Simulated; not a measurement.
# What BLYP and CCSD(T) cost for CF2NOSi

CF2NOSi (SMILES O=C=N[Si](F)F) has 6 atoms, and is taken here as neutral and with spin multiplicity 2. A run at the CCSD(T)/def2-TZVPP level (197 basis functions) finished in 4.6 min, on 4 threads of an Arm Neoverse V2. Every run below took under five minutes.

Neighbour distances: Si–F 1.58 Å, Si–N 1.69 Å, C–O 1.16 Å, C–N 1.20 Å. Single points, computed with an electronic-structure code. Settings: unrestricted. Each one ran with 4 threads of an Arm Neoverse V2.

| Method | Basis | Energy (hartree) | Correlation energy (hartree) | Dipole (D) | Wall time | Notes |
| --- | --- | --- | --- | --- | --- | --- |
| BLYP-D4 | def2-TZVPP (197 functions) | −657.54115 | – | – | 1.9 s |  |
| revPBE-D4 | def2-TZVPP (197 functions) | −657.40026 | – | – | 2.0 s |  |
| B97M-V | def2-TZVPP (197 functions) | −657.38609 | – | – | 7.0 s |  |
| r²SCAN-D4 | def2-TZVPP (197 functions) | −657.38009 | – | 0.93 | 4.5 s | also forces |
| HSE06-D4 | def2-TZVPP (197 functions) | −657.04755 | – | – | 3.2 s |  |
| PBE0-D4 | def2-TZVPP (197 functions) | −657.06946 | – | – | 3.1 s |  |
| r²SCANh-D4 | def2-TZVPP (197 functions) | −657.35472 | – | – | 5.5 s |  |
| PBE-QIDH | def2-TZVPP (197 functions) | −656.93001 | – | – | 4.7 s | 10 frozen orbitals |
| MP2 | def2-QZVPP (355 functions) | −656.58638 | −1.24153 | – | 14 s | 10 frozen orbitals |
| RPA@PBE | def2-TZVPP (197 functions) | −656.96139 | −1.72504 | – | 5.5 s | 10 frozen orbitals |
| CCSD(T) | def2-TZVPP (197 functions) | −656.50384 | −1.18573 | – | 4.6 min | 10 frozen orbitals |

No ratio to BLYP-D4/def2-TZVPP is drawn for the higher levels, because of different settings or searches for a lower state.

The CCSD(T)/def2-TZVPP run was launched with `dft run in.yaml --threads 4 --pin off --events-out ev --progress --plain --max-ram 10444MiB`.

Times are wall-clock times, each measured once on a shared host, where other jobs can slow it. The program was a development build of December 2026, and later builds may differ in speed. Unless noted, its times include a search for a lower state from other starts. Results belong to these settings; their convergence is not shown here.
